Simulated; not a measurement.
# CuH8O4: results and run times by method

CuH8O4 has 13 atoms, and is taken here with a charge of +1 and with spin multiplicity 1. A run at the PBE0-D4/def2-TZVP level (217 basis functions) needed 1.7 s, on 4 threads of an Intel Xeon 6975P-C (Granite Rapids), building on an earlier run. Every run below took under ten seconds.

Neighbour distances: Cu–O 1.86 Å, O–H 0.97 to 1.01 Å. No bond of normal length joins CuH4O2, H2O and H2O, which come within 1.56 Å. Single points, computed with an electronic-structure code. Settings: def2-TZVP (217 functions); no search from other starts; started from an earlier run. Hardware for each run: 4 threads of an Intel Xeon 6975P-C (Granite Rapids).

| Method | Energy (hartree) | HOMO–LUMO gap (eV) | Wall time |
| --- | --- | --- | --- |
| PBE-D4 | −1945.66636 | 4.11 | 1.1 s |
| PBE0-D4 | −1945.66532 | 6.65 | 1.7 s |

No cost ratio is given, because of a start from an earlier run.

The PBE0-D4 run was launched with `dft run in.yaml --threads 4 --pin off --events-out ev --progress --plain --max-ram 8704MiB`.

Each time is the wall time of a single run on a host shared with other jobs, which makes it rough. The times of the program are those of a development build of December 2026. Results belong to these settings; their convergence is not shown here.
